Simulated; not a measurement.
# The cost of calculations on RbCaBr3

The system is a periodic cell of composition RbCaBr3. A run at the HSE06 level (5 atoms, 4×4×4 k mesh) finished in 1.8 min, on 4 threads of an Arm Neoverse V2. Every run below took under five minutes.

Cell: 5 atoms, edges of 5.676, 5.676 and 5.675 Å, angles of 90°, 36.57 Å³ per atom. Single points with forces, stress and bands on a path, computed with an electronic-structure code. Settings: a 4×4×4 k mesh; no spin polarisation. Hardware for each run: 4 threads of an Arm Neoverse V2.

| Method | Basis | Gap (eV) | Pressure (GPa) | Largest force (eV/Å) | Wall time | Notes |
| --- | --- | --- | --- | --- | --- | --- |
| LDA | PAW, 420 eV | 3.73 | −1.9 | 0.010 | 3.7 s |  |
| PBE | PAW, 420 eV | 4.13 | 0.6 | 0.004 | 6.9 s |  |
| r²SCAN | PAW, 500 eV | 4.82 | 0.0 | 0.004 | 8.5 s |  |
| HF | PAW, 420 eV | 11.64 | 2.7 | 0.008 | 2.9 min |  |
| HSE06 | PAW, 420 eV | 5.27 | 0.4 | 0.004 | 1.8 min | also fields on a grid |
| PBE0 | PAW, 420 eV | 5.98 | 0.3 | 0.004 | 1.8 min |  |

With matching settings and hardware, PBE0 took about 29 times as long as LDA. No ratio to LDA is drawn for r²SCAN or HSE06, since the runs differ in settings. The gap is 1.14 eV wider with HSE06 than with PBE.

Starting cell: 5 atoms, space group Cm, edges of 5.735, 5.735 and 5.740 Å, angles of 90.1°, 90.1° and 90°, 37.76 Å³ per atom. Relaxations of cell and atoms, run with an electronic-structure code. Settings: a 4×4×4 k mesh; no spin polarisation. Each run used 4 threads of an Arm Neoverse V2.

| Method | Basis | Relaxed volume (Å³/atom) | Gap (eV) | Wall time | Notes |
| --- | --- | --- | --- | --- | --- |
| PBEsol | PAW, 420 eV | 35.64 | 4.07 | 18 s |  |
| r²SCAN | PAW, 500 eV | 36.57 | 4.82 | 59 s | also fields on a grid |

No cost ratio is given, since the runs differ in settings.

The HSE06 run was launched with `dft run input.yaml --threads 4 --pin off --max-ram 5529MiB --backend cpu --events-out ev --progress --plain --runs-dir out`.

Each time is the wall time of a single run on a shared host, where other jobs can slow it. The program was a development build of December 2026, and later builds may differ in speed. Gaps are read on the k mesh, which can miss the band edges. Results belong to these settings; their convergence is not shown here.
